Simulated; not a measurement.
# The cost of calculations on In30SiO48

The system is a supercell of composition In30SiO48 with a charge of −1 per cell. A run at the r²SCAN level (79 atoms, 1×1×1 k mesh) took 64 s, on 8 threads of an Arm Neoverse V1.

Cell: 79 atoms, edges of 10.289 Å, angles of 90°, 13.79 Å³ per atom. Single points with forces, run with an electronic-structure code. Settings: a 1×1×1 k mesh; spin-polarised; total moment held.
- PBE (plane waves to 420 eV with PAW (an earlier set); started from an earlier run): 9.5 s on 8 threads of an Arm Neoverse V1; no gap, largest force 0.020 eV/Å, net moment 1.00 μB
- r²SCAN (plane waves to 500 eV with PAW (an earlier set)): 64 s on 8 threads of an Arm Neoverse V1; no gap, largest force 0.347 eV/Å, net moment 1.00 μB
- r²SCAN (plane waves to 500 eV with PAW (an earlier set)): 4.9 s on one NVIDIA H100 GPU and 4 threads of an AMD EPYC 7R13 (Zen 3); no gap, largest force 0.347 eV/Å, net moment 1.00 μB

No ratio to PBE is drawn for r²SCAN (CPU) or r²SCAN (GPU), since the runs differ in hardware or settings.

The r²SCAN (CPU) run was launched with `dft run input.yaml --threads 8 --pin off --max-ram 19783MiB --backend cpu --events-out ev --progress --plain --runs-dir out`.

Times are wall-clock times, each measured once on a shared host, where other jobs can slow it. Other jobs may have used the GPU too. The program was a development build of December 2026, and later builds may differ in speed. With spin, its times can include a search for a lower state. The 1×1×1 mesh is coarse, and a denser one would cost more. Results belong to these settings; their convergence is not shown here.
